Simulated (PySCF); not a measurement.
The cost of calculations on C6H9NSi

C6H9NSi (SMILES [SiH3]Nc1ccccc1) has 17 atoms, and is taken here as neutral and with spin multiplicity 1. An NMR calculation at the B97-2/pcSseg-1 level (188 basis functions) finished in 40 s in PySCF, on 1 thread of an Arm Neoverse V1. Every run below took under a minute.

Neighbour distances include: Si–N 1.73 Å, C–N 1.38 Å, C–C 1.38 to 1.40 Å, Si–H 1.46 to 1.47 Å. NMR calculations, computed with PySCF 2.14.0 (with in-house routines). Settings: density fitting. Each one ran with 1 thread of an Arm Neoverse V1.

Method   Basis                     Mean C shielding (ppm)  Mean H shielding (ppm)  HOMO–LUMO gap (eV)  Wall time  Notes
HCTH407  pcSseg-0 (94 functions)   62.8                    27.71                   4.19                18 s       also field gradients and a triplet excitation
B97-2    pcSseg-1 (188 functions)  58.9                    26.00                   5.67                40 s

No cost ratio is given, since the runs differ in settings.

Times are wall-clock times, each measured once on a host shared with other jobs, which makes it rough. The results hold for the settings shown, and need not be converged.
